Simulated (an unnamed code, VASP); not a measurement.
# LuSF: results and run times by method

The system is a crystal of composition LuSF. A run at the HSE06 level (6 atoms, 4×4×4 k mesh) finished in 84 s in the unnamed code, on one NVIDIA H100 GPU and 2 threads of an AMD EPYC 7R13 (Zen 3).

Cell: 6 atoms, space group R-3m, edges of 8.583 Å, angles of 26.3°, 18.29 Å³ per atom. Single points with forces and stress, run with the unnamed code. Settings: no spin polarisation.
- PBE (plane waves to 420 eV with PAW; 8×8×8 mesh; also bands on a path): 9.8 s on 2 threads of an AMD EPYC 7R13 (Zen 3); gap 2.32 eV, pressure 2.3 GPa, largest force 0.105 eV/Å
- r²SCAN (plane waves to 500 eV with PAW; 6×6×6 mesh): 11 s on 2 threads of an Arm Neoverse V2; gap 2.72 eV, pressure 0.0 GPa, largest force 0.000 eV/Å
- HSE06 (plane waves to 420 eV with PAW; 4×4×4 mesh; also bands on a path and fields on a grid): 84 s on one NVIDIA H100 GPU and 2 threads of an AMD EPYC 7R13 (Zen 3); gap 3.37 eV, pressure 1.4 GPa, largest force 0.032 eV/Å
- PBE0 (plane waves to 420 eV with PAW; 4×4×4 mesh; also bands on a path): 66 s on one NVIDIA H100 GPU and 2 threads of an AMD EPYC 7R13 (Zen 3); gap 4.08 eV, pressure 1.3 GPa, largest force 0.027 eV/Å

No ratio to PBE is drawn for r²SCAN, HSE06 or PBE0, since the runs differ in hardware and settings.

Starting cell: 6 atoms, space group R-3m, edges of 8.697 Å, angles of 26.4°, 19.05 Å³ per atom. Relaxation of the atoms, computed with VASP 6.6.1. Settings: plane waves to 520 eV with PAW (F, Lu, S); an 8×8×8 k mesh; no spin polarisation. r²SCAN result: gap 2.83 eV.

Starting cell: 6 atoms, space group R-3m, edges of 8.608 Å, angles of 26.5°, 18.61 Å³ per atom. Relaxation at fixed volume, computed with the unnamed code. Settings: plane waves to 420 eV with PAW; a 6×6×6 k mesh; no spin polarisation. HSE06 took 8.9 min on 4 threads of an Intel Xeon Platinum 8259CL (Cascade Lake). Result: gap 3.42 eV.

The HSE06 (relaxation) run was launched with `dft run input.yaml --threads 4 --pin off --max-ram 8192MiB --backend cpu --events-out ev --progress --plain --runs-dir out`.

Each time is the wall time of a single run on a host shared with other jobs, which makes it rough. Other jobs may have used the GPU too. The unnamed code was a development build of December 2026, and later builds may differ in speed. Gaps are read on the k mesh, which can miss the band edges. Results belong to these settings; their convergence is not shown here.
